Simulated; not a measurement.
# Ga2BSiH2F: results and run times by method

Ga2BSiH2F has 7 atoms, and is taken here as neutral and with spin multiplicity 1. A run at the r²SCAN-D4/def2-SVP level (120 basis functions) needed 2.5 s, on 2 threads of an Intel Xeon Platinum 8259CL (Cascade Lake).

Neighbour distances: Ga–Si 2.69 Å, Ga–F 2.11 Å, B–Si 1.85 Å, B–H 1.16 Å. No bond of normal length joins GaBSiH, GaF and H, which come within 2.32 Å. Single points, run with an electronic-structure code. Each run used 2 threads of an Intel Xeon Platinum 8259CL (Cascade Lake).

| Method | Basis | Energy (hartree) | HOMO–LUMO gap (eV) | Wall time | Notes |
| --- | --- | --- | --- | --- | --- |
| r²SCAN-D4 | def2-SVP (120 functions) | −4264.20759 | 0.86 | 2.5 s | no search from other starts |
| HF | STO-3G (57 functions) | −4210.51736 | – | 6.9 s |  |

No ratio is drawn from the two times, since the runs differ in settings.

The r²SCAN-D4/def2-SVP run was launched with `dft run input.yaml --threads 2 --pin off --max-ram 4350MiB --events-out events.jsonl --progress --plain --runs-dir runs`.

Each time is the wall time of a single run on a host shared with other jobs, which makes it rough. The program was a development build of December 2026, and later builds may differ in speed. Unless noted, its times include a search for a lower state from other starts. The results hold for the settings shown, and need not be converged.
